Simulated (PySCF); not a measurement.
# The cost of calculations on C2H2Be

C2H2Be has 5 atoms, and is taken here with a charge of +2 and with spin multiplicity 1. A run at the PBE0-D3(BJ)/aug-cc-pVTZ level (184 basis functions) finished in 4.2 s in PySCF, on 1 thread of an Arm Neoverse N1. Every run below took under ten seconds.

Neighbour distances: C–C 1.26 Å, Be–C 1.70 Å, C–H 1.11 to 1.14 Å. Single points, computed with PySCF 2.14.0 (with in-house routines). Settings: density fitting. Each one ran with 1 thread of an Arm Neoverse N1.

| Method | Basis | Energy (hartree) | HOMO–LUMO gap (eV) | Wall time |
| --- | --- | --- | --- | --- |
| BLYP-D3(BJ) | def2-TZVP (93 functions) | −91.21222 | 3.31 | 3.0 s |
| OPBE | def2-TZVP (93 functions) | −91.18964 | 3.61 | 3.1 s |
| r²SCAN-D3(BJ) | def2-TZVP (93 functions) | −91.17672 | 4.53 | 5.0 s |
| CAM-B3LYP-D3(BJ) | def2-TZVP (93 functions) | −91.16879 | 7.92 | 1.8 s |
| LC-ωPBE | def2-TZVP (93 functions) | −91.13927 | 10.97 | 3.2 s |
| PBE0-D3(BJ) | def2-TZVP (93 functions) | −91.10757 | 5.91 | 1.6 s |
| PBE0-D3(BJ) | aug-cc-pVTZ (184 functions) | −91.10929 | 5.91 | 4.2 s |

At the same numerical settings on the same kind of machine, LC-ωPBE/def2-TZVP took about 1.1 times as long as BLYP-D3(BJ)/def2-TZVP. No ratio to BLYP-D3(BJ)/def2-TZVP is drawn for the other higher levels, because of different settings or a very short run.

Each time is the wall time of a single run on a host shared with other jobs, which makes it rough. The results hold for the settings shown, and need not be converged.
